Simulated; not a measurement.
# LiAg: results and run times by method

The system is a crystal of composition LiAg. A relaxation of cell and atoms at the r²SCAN level (2 atoms, 6×6×6 k mesh) needed 11 s, on 2 threads of an Arm Neoverse V2. Every run below took under a minute.

Starting cell: 2 atoms, space group F-43m, edges of 4.555 Å, angles of 60°, 33.40 Å³ per atom. Relaxation of cell and atoms, run with an electronic-structure code. Settings: plane waves to 500 eV with PAW; a 6×6×6 k mesh; no spin polarisation. r²SCAN took 11 s on 2 threads of an Arm Neoverse V2. Result: relaxed volume 26.30 Å³/atom, gap 0.32 eV.

Starting cell: 2 atoms, space group F-43m, edges of 3.309 Å, angles of 60°, 12.81 Å³ per atom. Relaxation of cell and atoms, run with an electronic-structure code. Settings: plane waves to 420 eV with PAW; a 7×7×7 k mesh; no spin polarisation. PBE took 25 s on 1 thread of an Intel Xeon at 2.7 GHz. Result: relaxed volume 26.69 Å³/atom, gap 0.63 eV.

The r²SCAN run was launched with `dft run input.yaml --threads 2 --pin off --max-ram 5120MiB --backend cpu --events-out ev --progress --plain --runs-dir out`.

Each time is the wall time of a single run on a shared host, where other jobs can slow it. The program was a development build of December 2026, and later builds may differ in speed. Gaps are read on the k mesh, which can miss the band edges. The results hold for the settings shown, and need not be converged.
